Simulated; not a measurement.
# Timings for C4H4BrF: HF and r²SCAN

C4H4BrF (SMILES CC1=CC1(F)Br) has 10 atoms, and is taken here as neutral and with spin multiplicity 1. A run at the r²SCAN-D4/def2-SVP level (122 basis functions) needed 2.2 s, on 2 threads of an Intel Xeon at 2.7 GHz.

Neighbour distances: C–Br 1.96 Å, C–F 1.37 Å, C–C 1.32 to 1.47 Å, C–H 1.06 to 1.09 Å. Single points, computed with an electronic-structure code. Hardware for each run: 2 threads of an Intel Xeon at 2.7 GHz.

| Method | Basis | Energy (hartree) | Wall time | Notes |
| --- | --- | --- | --- | --- |
| r²SCAN-D4 | def2-SVP (122 functions) | −2828.10289 | 2.2 s | no search from other starts |
| HF | STO-3G (47 functions) | −2794.54944 | 0.37 s |  |

No cost ratio is given, since the runs differ in settings.

The r²SCAN-D4/def2-SVP run was launched with `dft run input.yaml --threads 2 --pin off --max-ram 4350MiB --events-out events.jsonl --progress --plain --runs-dir runs`.

Each time is the wall time of a single run on a shared host, where other jobs can slow it. The times of the program are those of a development build of December 2026. Unless noted, its times include a search for a lower state from other starts. Results belong to these settings; their convergence is not shown here.
